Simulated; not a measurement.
# Cs3Re2B3Te: results and run times by method

The system is a periodic cell of composition Cs3Re2B3Te. A run at the r²SCAN level (9 atoms, 8×8×4 k mesh) finished in 13 min, on 1 thread of an Intel Xeon Platinum 8488C (Sapphire Rapids).

Cell: 9 atoms, edges of 6.096, 6.096 and 9.810 Å, angles of 108°, 108° and 60°, 32.78 Å³ per atom. Single points with forces, stress, bands on a path, DOS, Bader charges, populations and fields on a grid, run with an electronic-structure code. Settings: an 8×8×4 k mesh; no spin polarisation. Hardware for each run: 1 thread of an Intel Xeon Platinum 8488C (Sapphire Rapids).
- PBE (plane waves to 420 eV with PAW): 10 min; gap 0.04 eV, pressure 0.0 GPa, largest force 0.005 eV/Å
- r²SCAN (plane waves to 500 eV with PAW): 13 min; gap 0.09 eV, pressure −0.7 GPa, largest force 0.249 eV/Å

No cost ratio is given, since the runs differ in settings.

The r²SCAN run was launched with `dft run input.yaml --threads 1 --pin off --max-ram 2560MiB --backend cpu --events-out ev --progress --plain --runs-dir out`.

Each time is the wall time of a single run on a shared host, where other jobs can slow it. The program was a development build of December 2026, and later builds may differ in speed. Gaps are read on the k mesh, which can miss the band edges. The results hold for the settings shown, and need not be converged.
